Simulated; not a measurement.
# C8H18O2Sn: results and run times by method

C8H18O2Sn has 29 atoms, and is taken here with a charge of −1 and with spin multiplicity 2. A run at the PBE0-D4/def2-SVP level (256 basis functions) finished in 39 s, on 4 threads of an Arm Neoverse V1. Every run below took under a minute.

Neighbour distances include: Sn–O 2.15 Å, Sn–C 2.18 to 2.19 Å, C–O 1.24 to 1.31 Å, C–C 1.51 to 1.53 Å. Single points, computed with an electronic-structure code. Settings: def2-SVP (256 functions); unrestricted; no search from other starts; core potential. Each one ran with 4 threads of an Arm Neoverse V1.

| Method | Energy (hartree) | Wall time | Notes |
| --- | --- | --- | --- |
| PBE-D4 | −679.49494 | 31 s | started from an earlier run |
| revPBE-D4 | −680.05283 | 30 s | started from an earlier run |
| PBE0-D4 | −679.55118 | 39 s |  |

No ratio to PBE-D4 is drawn for PBE0-D4, since the runs differ in settings. The highest filled level lies above zero in at least one run, where the extra charge is then held only by the finite basis.

The PBE0-D4 run was launched with `dft run in.yaml --threads 4 --pin off --events-out ev --progress --plain --max-ram 6963MiB`.

Times are wall-clock times, each measured once on a host shared with other jobs, which makes it rough. The program was a development build of December 2026, and later builds may differ in speed. The results hold for the settings shown, and need not be converged.
